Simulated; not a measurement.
# ZrPNH5F3: results and run times by method

ZrPNH5F3 has 11 atoms, and is taken here as neutral and with spin multiplicity 1. A geometry optimisation at the B3LYP/def2-SVP level (130 basis functions) took 43 s, on 4 threads of an Intel Xeon Platinum 8488C (Sapphire Rapids). Every run below took under five minutes.

Neighbour distances at the start: Zr–P 2.59 Å, Zr–F 1.90 to 1.91 Å, P–H 1.43 to 1.44 Å, N–H 1.02 to 1.04 Å. No bond of normal length joins ZrPH2F3 and NH3, which come within 2.63 Å. Geometry optimisation, run with an electronic-structure code. Settings: def2-SVP (130 functions); core potential. B3LYP took 43 s on 4 threads of an Intel Xeon Platinum 8488C (Sapphire Rapids). Result: energy −745.64344 hartree, dipole 5.23 D.

Neighbour distances at the start: Zr–P 2.59 Å, Zr–F 1.90 to 1.91 Å, P–H 1.41 to 1.42 Å, N–H 1.01 to 1.03 Å. No bond of normal length joins ZrPH2F3 and NH3, which come within 2.63 Å. Geometry optimisation, computed with an electronic-structure code. Settings: def2-SVP (130 functions); core potential. HF took 98 s on 2 threads of an AMD EPYC 7R43 (Zen 3). Result: energy −742.84642 hartree, dipole 5.65 D.

The B3LYP run was launched with `dft run input.yaml --threads 4 --pin off --max-ram 5120MiB --backend cpu --events-out ev --progress --plain --runs-dir out`.

Each time is the wall time of a single run on a shared host, where other jobs can slow it. The times of the program are those of a development build of December 2026. Unless noted, its times include a search for a lower state from other starts. Results belong to these settings; their convergence is not shown here.
